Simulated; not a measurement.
The cost of calculations on ZrSiO4

ZrSiO4 has 6 atoms, and is taken here as neutral and with spin multiplicity 3, which need not be its ground state. A run at the MP2/def2-TZVP level (201 basis functions) took 7.0 s, on 4 threads of an Arm Neoverse V2, building on an earlier run. Every run below took under a minute.

Neighbour distances: Zr–Si 2.71 Å, Zr–O 1.84 to 2.11 Å, Si–O 1.56 to 1.66 Å. Single points, computed with an electronic-structure code. Settings: unrestricted; no search from other starts. Each run used 4 threads of an Arm Neoverse V2.

Method      Basis                      Energy (hartree)  Correlation energy (hartree)  Wall time  Notes
PBE-D4      def2-TZVP (201 functions)  −637.29903        –                             4.9 s      core potential; started from an earlier run
r²SCAN-D4   def2-TZVP (201 functions)  −637.58315        –                             14 s       core potential; started from an earlier run
HF          STO-3G (56 functions)      −4084.29598       –                             1.1 s
HSE06-D4    def2-TZVP (201 functions)  −637.23568        –                             16 s       core potential; started from an earlier run
PBE0-D4     def2-TZVP (201 functions)  −637.25495        –                             16 s       core potential; started from an earlier run
r²SCANh-D4  def2-TZVP (201 functions)  −637.53477        –                             32 s       core potential; started from an earlier run
MP2         def2-TZVP (201 functions)  −636.48407        −1.28080                      7.0 s      9 frozen orbitals; core potential; started from an earlier run

No ratio to PBE-D4/def2-TZVP is drawn for the higher levels, because of a start from an earlier run.

The MP2/def2-TZVP run was launched with:
    dft run in.yaml --threads 4 --pin off --events-out ev --progress --plain --max-ram 4787MiB

Times are wall-clock times, each measured once on a shared host, where other jobs can slow it. The program was a development build of December 2026, and later builds may differ in speed. The results hold for the settings shown, and need not be converged.
